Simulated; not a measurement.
# What PBE and HSE06 cost for MgTe

The system is a slab of composition MgTe. A run at the HSE06 level (2 atoms, 6×6×1 k mesh) needed 26 s, on one NVIDIA H100 GPU and 2 threads of an AMD EPYC 7R13 (Zen 3). Every run below took under a minute.

Cell: 2 atoms, edges of 4.659, 4.659 and 24.600 Å, angles of 90°, 90° and 120°. Single points with forces, stress and bands on a path, computed with an electronic-structure code. Settings: a 6×6×1 k mesh; no spin polarisation.

| Method | Basis | Gap (eV) | Wall time | Hardware | Notes |
| --- | --- | --- | --- | --- | --- |
| PBE | PAW, 420 eV | 2.40 | 6.5 s | 2 threads, AMD EPYC 7R13 (Zen 3) |  |
| r²SCAN | PAW, 500 eV | 3.11 | 9.7 s | 2 threads, AMD EPYC 7R13 (Zen 3) | also fields on a grid |
| HF | PAW, 420 eV | 8.37 | 30 s | 1 × NVIDIA H100 + 2 threads, AMD EPYC 7R13 (Zen 3) |  |
| HSE06 | PAW, 420 eV | 3.31 | 26 s | 1 × NVIDIA H100 + 2 threads, AMD EPYC 7R13 (Zen 3) | also fields on a grid |
| PBE0 | PAW, 420 eV | 4.00 | 24 s | 1 × NVIDIA H100 + 2 threads, AMD EPYC 7R13 (Zen 3) | also fields on a grid |

No ratio to PBE is drawn for r²SCAN, HSE06 or PBE0, since the runs differ in hardware or settings. From PBE to HSE06 the gap goes from 2.40 to 3.31 eV.

Another structure of this composition, at the start: 2 atoms, edges of 4.689, 4.689 and 24.600 Å, angles of 90°, 90° and 120°. Relaxations of the atoms and part of the cell, run with an electronic-structure code. Settings: a 6×6×1 k mesh; no spin polarisation. Each run used one NVIDIA H100 GPU and 2 threads of an AMD EPYC 7R13 (Zen 3).

| Method | Basis | Gap (eV) | Wall time | Notes |
| --- | --- | --- | --- | --- |
| PBEsol | PAW, 420 eV | 2.39 | 4.3 s |  |
| r²SCAN | PAW, 500 eV | 3.11 | 11 s | also fields on a grid |

No cost ratio is given, since the runs differ in settings.

The r²SCAN (single point) run was launched with `dft run input.yaml --threads 2 --pin off --max-ram 20275MiB --backend cpu --events-out ev --progress --plain --runs-dir out`.

Times are wall-clock times, each measured once on a host shared with other jobs, which makes it rough. Other jobs may have used the GPU too. The program was a development build of December 2026, and later builds may differ in speed. Gaps lie between the cell's highest filled and lowest empty level on the k mesh. The results hold for the settings shown, and need not be converged.
